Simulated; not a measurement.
The cost of calculations on PbF4

PbF4 has 5 atoms, and is taken here as neutral and with spin multiplicity 3, which need not be its ground state. A run at the PBE0-D4/def2-TZVP level (174 basis functions) needed 20 s, on 2 threads of an Arm Neoverse V2. Every run below took under a minute.

Neighbour distances: Pb–F 2.04 Å. Single points, computed with an electronic-structure code. Settings: def2-TZVP (174 functions); unrestricted; no search from other starts; core potential. Each run used 2 threads of an Arm Neoverse V2.

Method     Energy (hartree)  Wall time  Notes
PBE-D4     −592.00221        56 s       started from an earlier run
r²SCAN-D4  −592.25383        56 s       started from an earlier run
PBE0-D4    −591.91780        20 s

No ratio to PBE-D4 is drawn for r²SCAN-D4 or PBE0-D4, because of different settings or a start from an earlier run.

The PBE0-D4 run was launched with:
    dft run in.yaml --threads 2 --pin off --events-out ev --progress --plain --max-ram 4352MiB

Times are wall-clock times, each measured once on a host shared with other jobs, which makes it rough. The times of the program are those of a development build of December 2026. The results hold for the settings shown, and need not be converged.
